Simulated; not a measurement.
# AlSiH5Cl2: results and run times by method

AlSiH5Cl2 has 9 atoms, and is taken here as neutral and with spin multiplicity 1. A run at the CCSD(T)/def2-TZVPP level (238 basis functions) needed 75 s, on 4 threads of an Arm Neoverse V1. Every run below took under five minutes.

Neighbour distances: Al–Cl 2.10 to 2.11 Å, Si–H 1.48 to 1.52 Å, Al–H 1.57 Å. No bond of normal length joins AlHCl2 and SiH4, which come within 1.98 Å. Single points, run with an electronic-structure code. Each run used 4 threads of an Arm Neoverse V1.

| Method | Basis | Energy (hartree) | Correlation energy (hartree) | HOMO–LUMO gap (eV) | Wall time | Notes |
| --- | --- | --- | --- | --- | --- | --- |
| LDA | def2-TZVPP (238 functions) | −1450.24850 | – | – | 1.2 s |  |
| PBE-D4 | def2-TZVPP (238 functions) | −1454.82083 | – | – | 1.9 s |  |
| B97M-V | def2-TZVPP (238 functions) | −1455.12988 | – | – | 8.5 s |  |
| r²SCAN-D4 | def2-TZVPP (238 functions) | −1455.38115 | – | – | 4.5 s |  |
| HF | STO-3G (41 functions) | −1436.84531 | – | – | 0.15 s |  |
| B3LYP-D4 | def2-TZVPP (238 functions) | −1455.58894 | – | – | 2.8 s |  |
| PBE0-D4 | def2-TZVPP (238 functions) | −1454.95472 | – | 7.76 | 3.3 s |  |
| ωB97M-V | def2-TZVPP (238 functions) | −1455.39725 | – | – | 9.5 s |  |
| B2PLYP | def2-TZVPP (238 functions) | −1454.99256 | – | – | 5.5 s | 20 frozen orbitals |
| MP2 | def2-QZVPP (430 functions) | −1453.63859 | −0.65807 | – | 16 s | 20 frozen orbitals |
| RPA@PBE | def2-TZVPP (238 functions) | −1453.96376 | −1.08255 | – | 4.4 s | 20 frozen orbitals |
| CCSD(T) | def2-TZVPP (238 functions) | −1453.63276 | −0.69428 | – | 75 s | 20 frozen orbitals |

On like hardware and at like settings, B2PLYP/def2-TZVPP took about 2.8 times as long as PBE-D4/def2-TZVPP, RPA@PBE/def2-TZVPP about 2.2 times and CCSD(T)/def2-TZVPP about 38 times. No ratio to PBE-D4/def2-TZVPP is drawn for MP2/def2-QZVPP, since the runs differ in settings.

The CCSD(T)/def2-TZVPP run was launched with `dft run in.yaml --threads 4 --pin off --events-out ev --progress --plain --max-ram 9574MiB`.

Times are wall-clock times, each measured once on a host shared with other jobs, which makes it rough. The program was a development build of December 2026, and later builds may differ in speed. Unless noted, its times include a search for a lower state from other starts. The results hold for the settings shown, and need not be converged.
